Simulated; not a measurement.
C3H2NNa: results and run times by method

C3H2NNa (SMILES N=CC#[C][Na]) has 7 atoms, and is taken here as neutral and with spin multiplicity 1. A run at the r²SCAN-D4/def2-SVP level (81 basis functions) finished in 1.1 s, on 1 thread of an Intel Xeon 6975P-C (Granite Rapids).

Neighbour distances include: Na–C 2.17 Å, C–N 1.27 Å, C–C 1.22 to 1.42 Å, N–H 1.02 Å. Single points, computed with an electronic-structure code. Hardware for each run: 1 thread of an Intel Xeon 6975P-C (Granite Rapids).

Method     Basis                    Energy (hartree)  Wall time  Notes
r²SCAN-D4  def2-SVP (81 functions)  −332.15501        1.1 s      no search from other starts
HF         STO-3G (31 functions)    −326.83638        0.12 s

No cost ratio is given, since the runs differ in settings.

The r²SCAN-D4/def2-SVP run was launched with:
    dft run input.yaml --threads 1 --pin off --max-ram 2610MiB --events-out events.jsonl --progress --plain --runs-dir runs

Times are wall-clock times, each measured once on a shared host, where other jobs can slow it. The times of the program are those of a development build of December 2026. Unless noted, its times include a search for a lower state from other starts. Results belong to these settings; their convergence is not shown here.
